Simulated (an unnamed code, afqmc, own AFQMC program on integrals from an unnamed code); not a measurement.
ZrHOICl2 at 14 levels of theory: results, times and hardware

ZrHOICl2 (SMILES [OH][Zr]([Cl])([Cl])[I]) has 6 atoms, and is taken here as neutral and with spin multiplicity 1. A run at the AFQMC/CISD/def2-TZVP level (201 basis functions) finished in afqmc, on one NVIDIA H100 GPU and 4 threads of an AMD EPYC 7R13 (Zen 3), building on an earlier run.

Neighbour distances: Zr–I 2.71 Å, Zr–Cl 2.33 Å, Zr–O 1.88 Å, O–H 0.95 Å. Single points, computed with the unnamed code. Settings: core potential. Each one ran with 4 threads of an Arm Neoverse N1.

Method     Basis                       Energy (hartree)  Correlation energy (hartree)  HOMO–LUMO gap (eV)  Dipole (D)  Wall time  Notes
LDA        def2-TZVPP (235 functions)  −1337.33762       –                             3.94                –           2.5 s
BLYP-D4    def2-TZVPP (235 functions)  −1341.28276       –                             3.93                –           4.7 s
B97M-V     def2-TZVPP (235 functions)  −1341.10278       –                             4.45                –           21 s
r²SCAN-D4  def2-TZVPP (235 functions)  −1341.41713       –                             4.40                2.86        11 s       also forces
HSE06-D4   def2-TZVPP (235 functions)  −1340.96878       –                             5.09                –           7.5 s
LC-ωPBE    def2-TZVPP (235 functions)  −1341.11209       –                             10.49               –           6.0 s
PBE0-D4    def2-TZVPP (235 functions)  −1340.99011       –                             5.85                –           7.0 s
B2PLYP     def2-TZVPP (235 functions)  −1340.81145       –                             –                   –           13 s       15 frozen orbitals
MP2        def2-QZVPP (390 functions)  −1339.79663       −1.74069                      –                   –           26 s       15 frozen orbitals
RPA@PBE    def2-TZVPP (235 functions)  −1340.03771       −2.09532                      –                   –           12 s       15 frozen orbitals
CCSD(T)    def2-TZVPP (235 functions)  −1339.52833       −1.50688                      –                   –           9.5 min    15 frozen orbitals

With matching settings and hardware, B2PLYP/def2-TZVPP took about 5.3 times as long as LDA/def2-TZVPP, RPA@PBE/def2-TZVPP about 4.9 times and CCSD(T)/def2-TZVPP about 230 times. No ratio to LDA/def2-TZVPP is drawn for r²SCAN-D4/def2-TZVPP or MP2/def2-QZVPP, since the runs differ in settings.

Another geometry was used too. Neighbour distances: Zr–I 2.71 Å, Zr–Cl 2.34 Å, Zr–O 1.88 Å, O–H 0.96 Å. Single point, run with afqmc (an in-house AFQMC program). Settings: def2-TZVP (201 functions); 32 correlated electrons; integrals made beforehand. AFQMC/CISD (phaseless, with the CISD trial state; statistical error 0.92 millihartree) on one NVIDIA H100 GPU and 4 threads of an AMD EPYC 7R13 (Zen 3). Result: energy −1338.95208 hartree.

The geometry is the same as just above. Single points, run with the unnamed code. Settings: core potential.

Method   Basis                       Energy (hartree)  Correlation energy (hartree)  Wall time  Hardware                                            Notes
PBE      def2-TZVP (201 functions)   −1340.90795       –                             4.6 s      2 threads, AMD EPYC 7R13 (Zen 3)                    unrestricted
HF       def2-TZVP (201 functions)   −1338.01451       –                             2.0 s      1 × NVIDIA H100 + 2 threads, AMD EPYC 7R13 (Zen 3)  unrestricted
CCSD(T)  def2-TZVPP (235 functions)  −1338.97419       −0.95256                      4.8 s      1 × NVIDIA H100 + 2 threads, AMD EPYC 7R13 (Zen 3)  24 frozen orbitals

No ratio to PBE/def2-TZVP is drawn for CCSD(T)/def2-TZVPP, since the runs differ in hardware and settings.

The AFQMC/CISD/def2-TZVP run was launched with:
    afqmc ham --method phaseless --trial cisd --walkers 400 --populations 10 --least-time 60 --time-step 0.005 --steps-per-block 50 --equilibration-blocks 40 --max-blocks 4000 --target-error 0.00034 --factor-cut 1e-05 --seed 7592 --release-times 0.24,0.48,0.8,1.2 --release-step 0.04 --release-every 5 --taylor-order 6

Times are wall-clock times, each measured once on a host shared with other jobs, which makes it rough. Other jobs may have used the GPU too. The unnamed code was a development build of December 2026, and later builds may differ in speed. Unless noted, its times include a search for a lower state from other starts. Results belong to these settings; their convergence is not shown here.
